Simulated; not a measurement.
# The cost of calculations on C2H9GaO2Si

C2H9GaO2Si (SMILES C[O][Ga]([OH])[CH2][SiH3]) has 15 atoms, and is taken here as neutral and with spin multiplicity 1. A run at the CCSD(T)/def2-TZVPP level (340 basis functions) finished in 9.5 s, on one NVIDIA H100 GPU and 2 threads of an AMD EPYC 7R13 (Zen 3). Every run below took under ten seconds.

Neighbour distances include: Ga–O 1.79 Å, Ga–C 1.94 Å, Si–C 1.87 Å, C–O 1.40 Å. Single points, run with an electronic-structure code. Hardware for each run: one NVIDIA H100 GPU and 2 threads of an AMD EPYC 7R13 (Zen 3).

| Method | Basis | Energy (hartree) | Correlation energy (hartree) | HOMO–LUMO gap (eV) | Dipole (D) | Wall time | Notes |
| --- | --- | --- | --- | --- | --- | --- | --- |
| LDA | def2-TZVPP (340 functions) | −2440.54077 | – | 4.95 | – | 2.5 s |  |
| BLYP-D4 | def2-TZVPP (340 functions) | −2446.60046 | – | 4.99 | – | 2.1 s |  |
| B97M-V | def2-TZVPP (340 functions) | −2446.09552 | – | 5.55 | – | 3.1 s |  |
| r²SCAN-D4 | def2-TZVPP (340 functions) | −2446.42822 | – | 5.73 | 1.00 | 3.2 s | also forces |
| CAM-B3LYP-D4 | def2-TZVPP (340 functions) | −2446.62796 | – | 9.84 | – | 3.2 s |  |
| HSE06-D4 | def2-TZVPP (340 functions) | −2445.93719 | – | 6.70 | – | 4.3 s |  |
| PBE0-D4 | def2-TZVPP (340 functions) | −2445.95688 | – | 7.48 | – | 2.7 s |  |
| PBE-QIDH | def2-TZVPP (340 functions) | −2445.50004 | – | – | – | 2.9 s | 18 frozen orbitals |
| MP2 | def2-QZVPP (657 functions) | −2444.61700 | −1.50600 | – | – | 7.5 s | 18 frozen orbitals |
| RPA@PBE | def2-TZVPP (340 functions) | −2444.87976 | −1.92434 | – | – | 6.5 s | 18 frozen orbitals |
| CCSD(T) | def2-TZVPP (340 functions) | −2444.32556 | −1.27526 | – | – | 9.5 s | 18 frozen orbitals |

No ratio to LDA/def2-TZVPP is drawn for the higher levels, because of different settings or a GPU on a shared host.

The CCSD(T)/def2-TZVPP run was launched with `dft run in.yaml --threads 2 --pin off --events-out ev --progress --plain --max-ram 22528MiB --backend cuda --devices 0, --max-vram 18GiB`.

Each time is the wall time of a single run on a shared host, where other jobs can slow it. Other jobs may have used the GPU too. The program was a development build of December 2026, and later builds may differ in speed. Unless noted, its times include a search for a lower state from other starts. The results hold for the settings shown, and need not be converged.
